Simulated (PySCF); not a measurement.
# The cost of calculations on C5H13NOSi

C5H13NOSi (SMILES CO[SiH2]N1CCCC1) has 21 atoms, and is taken here as neutral and with spin multiplicity 1. An NMR calculation at the PBE0/pcSseg-1 level (208 basis functions) finished in 68 s in PySCF, on 1 thread of an Arm Neoverse N1. Every run below took under five minutes.

Neighbour distances include: Si–O 1.67 Å, Si–N 1.71 Å, C–O 1.40 Å, C–N 1.46 Å. NMR calculations, computed with PySCF 2.14.0 (with in-house routines). Settings: pcSseg-1 (208 functions); density fitting. Each one ran with 1 thread of an Arm Neoverse N1.

| Method | Mean C shielding (ppm) | Mean H shielding (ppm) | HOMO–LUMO gap (eV) | Wall time | Notes |
| --- | --- | --- | --- | --- | --- |
| PBE0 | 142.0 | 28.25 | 7.50 | 68 s | also field gradients |
| ωB97X-D | 142.5 | 28.42 | 11.18 | 84 s |  |

No cost ratio is given, since the runs differ in settings.

Times are wall-clock times, each measured once on a host shared with other jobs, which makes it rough. Results belong to these settings; their convergence is not shown here.
